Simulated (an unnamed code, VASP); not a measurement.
How long does r²SCAN take for MgGeAs2?

The system is a crystal of composition MgGeAs2. A relaxation of cell and atoms at the r²SCAN+rVV10 level (8 atoms, 6×4×4 k mesh) needed 1.9 h in VASP, with 1 MPI rank on an AMD EPYC (Zen 5).

Starting cell: 8 atoms, space group Pmc2_1, edges of 4.014, 7.293 and 6.745 Å, angles of 90°, 24.69 Å³ per atom. Relaxation of cell and atoms, run with VASP 6.6.1. Settings: plane waves to 660 eV with PAW (As, Ge_d, Mg); a 6×4×4 k mesh; no spin polarisation. r²SCAN+rVV10 took 1.9 h with 1 MPI rank on an AMD EPYC (Zen 5). Result: relaxed volume 24.50 Å³/atom, gap 0.10 eV.

The time of r²SCAN+rVV10 includes a first relaxation with PBE, which took 23 min.

Starting cell: 8 atoms, space group Pmc2_1, edges of 3.998, 6.925 and 6.529 Å, angles of 90°, 22.59 Å³ per atom. Relaxation of cell and atoms, computed with the unnamed code. Further output: fields on a grid. Settings: plane waves to 420 eV with PAW; a 6×4×4 k mesh; no spin polarisation; PBEsol. Result: relaxed volume 24.69 Å³/atom, gap 0.07 eV.

Each step of the r²SCAN+rVV10 run was launched with:
    mpirun -np 1 vasp_std > vasp.out

Times are wall-clock times, each measured once on a host shared with other jobs, which makes it rough. Gaps are read on the k mesh, which can miss the band edges. The results hold for the settings shown, and need not be converged.
